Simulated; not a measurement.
How long does r²SCAN take for ZrGeF4?

The system is a crystal of composition ZrGeF4. A run at the r²SCAN level (6 atoms, 6×6×10 k mesh) finished in 57 s, on 1 thread of an Arm Neoverse V2.

Cell: 6 atoms, space group C2/m, edges of 6.994, 6.994 and 2.935 Å, angles of 95.5°, 95.5° and 75.3°, 22.97 Å³ per atom. Single points with forces and stress, computed with an electronic-structure code. Settings: no spin polarisation.

Method  Basis        k mesh  Gap (eV)  Pressure (GPa)  Largest force (eV/Å)  Wall time  Hardware
PBE     PAW, 420 eV  4×4×6   none      0.6             0.036                 2.7 s      4 threads, Arm Neoverse V2
r²SCAN  PAW, 500 eV  6×6×10  none      −1.6            0.263                 57 s       1 thread, Arm Neoverse V2

No cost ratio is given, since the runs differ in hardware and settings.

The r²SCAN run was launched with:
    dft run input.yaml --threads 1 --pin off --max-ram 2560MiB --backend cpu --events-out ev --progress --plain --runs-dir out

Each time is the wall time of a single run on a shared host, where other jobs can slow it. The times of the program are those of a development build of December 2026. Results belong to these settings; their convergence is not shown here.
